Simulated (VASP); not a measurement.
# Mg3SbN at 2 levels of theory: results, times and hardware

The system is a crystal of composition Mg3SbN. A run at the r²SCAN level (5 atoms, 6×6×6 k mesh) took 3.0 min in VASP, with 1 MPI rank on an AMD EPYC 7R13 (Zen 3). Every run below took under five minutes.

Cell: 5 atoms, space group Pm-3m, edges of 4.345 Å, angles of 90°, 16.41 Å³ per atom. Single points, computed with VASP 6.6.1. Settings: no spin polarisation.

| Method | Basis | k mesh | Gap (eV) | Pressure (GPa) | Wall time | Hardware |
| --- | --- | --- | --- | --- | --- | --- |
| PBE | PAW (Mg, N, Sb), 600 eV | 4×4×4 | 0.73 | 1.8 | 18 s | 1 MPI rank, Intel Xeon Platinum 8375C (Ice Lake) |
| r²SCAN | PAW (Mg, N, Sb), 660 eV | 6×6×6 | 1.19 | −0.3 | 3.0 min | 1 MPI rank, AMD EPYC 7R13 (Zen 3) |

No ratio is drawn from the two times, since the runs differ in hardware and settings. The time of r²SCAN includes a first step with PBE, which took 46 s.

Each step of the r²SCAN run was launched with `mpirun -np 1 vasp_std > vasp.out`.

Each time is the wall time of a single run on a host shared with other jobs, which makes it rough. Gaps are read on the k mesh, which can miss the band edges. Results belong to these settings; their convergence is not shown here.
